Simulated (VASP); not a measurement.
Ti3Si at 3 levels of theory: results, times and hardware

The system is a crystal of composition Ti3Si. A relaxation of cell and atoms at the r²SCAN level (4 atoms, 12×12×12 k mesh) finished in 24 min in VASP, with 1 MPI rank on an Intel Xeon (Emerald Rapids).

Starting cell: 4 atoms, space group Fm-3m, edges of 4.447 Å, angles of 60°, 15.54 Å³ per atom. Relaxations of cell and atoms, computed with VASP 6.6.1. Settings: plane waves to 600 eV with PAW (Si, Ti_sv).

Method  k mesh    Relaxed volume (Å³/atom)  Gap (eV)  Net moment (μB)  Wall time  Hardware                                               Notes
LDA     8×8×8     14.54                     none      –                3.3 min    1 MPI rank, Intel Xeon Platinum 8259CL (Cascade Lake)  no spin polarisation
PBEsol  12×12×12  15.00                     none      1.40             7.4 min    1 MPI rank, Intel Xeon (Emerald Rapids)                spin-polarised; also populations
r²SCAN  12×12×12  15.51                     none      1.83             24 min     1 MPI rank, Intel Xeon (Emerald Rapids)                spin-polarised; also populations

No ratio to LDA is drawn for r²SCAN, since the runs differ in hardware and settings. The cell relaxes to 15.51 Å³ per atom with r²SCAN, against 15.00 with PBEsol. The time of r²SCAN includes a first step with PBE, which took 2.7 min.

Each step of the r²SCAN run was launched with:
    mpirun -np 1 vasp_std > vasp.out

Each time is the wall time of a single run on a shared host, where other jobs can slow it. The results hold for the settings shown, and need not be converged.
